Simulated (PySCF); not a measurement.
How long does CCSD(T) take for GaGeH4Cl?

GaGeH4Cl (SMILES [Cl][GaH][GeH3]) has 7 atoms, and is taken here as neutral and with spin multiplicity 1. A run at the CCSD(T)/def2-SVP level (102 basis functions) needed 94 s in PySCF, on 1 thread of an Intel Xeon at 2.5 GHz (Skylake/Cascade Lake). Every run below took under five minutes.

Neighbour distances: Ga–Ge 2.44 Å, Ga–Cl 2.16 Å, Ge–H 1.54 Å, Ga–H 1.56 Å. Single points, computed with PySCF 2.14.0.

Method      Basis                     Energy (hartree)  Correlation energy (hartree)  HOMO–LUMO gap (eV)  Dipole (D)  Wall time  Hardware                                                Notes
PBE         def2-SVP (102 functions)  −4463.04892       –                             3.86                1.65        42 s       1 thread, Intel Xeon at 2.5 GHz (Skylake/Cascade Lake)
SVWN5       def2-SVP (102 functions)  −4456.16780       –                             3.73                1.64        25 s       1 thread, Intel Xeon at 2.5 GHz (Skylake/Cascade Lake)
TPSS        def2-SVP (102 functions)  −4463.86002       –                             4.12                1.73        66 s       1 thread, Intel Xeon at 2.5 GHz (Skylake/Cascade Lake)
r²SCAN      def2-SVP (102 functions)  −4463.81766       –                             4.36                1.83        66 s       1 thread, Intel Xeon at 2.5 GHz (Skylake/Cascade Lake)
HF          def2-SVP (102 functions)  −4459.84405       –                             11.15               2.09        16 s       1 thread, Intel Xeon at 2.7 GHz                         also forces
B3LYP       def2-SVP (102 functions)  −4463.97048       –                             5.30                1.75        40 s       1 thread, Intel Xeon at 2.5 GHz (Skylake/Cascade Lake)
PBE0        def2-SVP (102 functions)  −4463.19003       –                             5.76                1.85        41 s       1 thread, Intel Xeon at 2.5 GHz (Skylake/Cascade Lake)
ωB97X       def2-SVP (102 functions)  −4463.94843       –                             9.85                1.95        72 s       1 thread, Intel Xeon at 2.5 GHz (Skylake/Cascade Lake)
B2PLYP      def2-SVP (102 functions)  −4462.95528       –                             –                   –           39 s       1 thread, Intel Xeon at 2.5 GHz (Skylake/Cascade Lake)  23 frozen orbitals
G₀W₀@B3LYP  6-31G* (90 functions)     –                 –                             9.30                –           21 s       1 thread, Arm Neoverse V2
CCSD(T)     def2-SVP (102 functions)  −4460.46057       −0.61651                      –                   –           94 s       1 thread, Intel Xeon at 2.5 GHz (Skylake/Cascade Lake)  23 frozen orbitals

With matching settings and hardware, PBE0/def2-SVP took about as long as PBE/def2-SVP, B2PLYP/def2-SVP about as long and CCSD(T)/def2-SVP about 2.3 times as long. No ratio to PBE/def2-SVP is drawn for G₀W₀@B3LYP/6-31G*, since the runs differ in hardware and settings. The GW gap is that between quasiparticle levels.

The CCSD(T)/def2-SVP run was launched with:
    OMP_NUM_THREADS=1 python run.py

Each time is the wall time of a single run on a host shared with other jobs, which makes it rough. The results hold for the settings shown, and need not be converged.
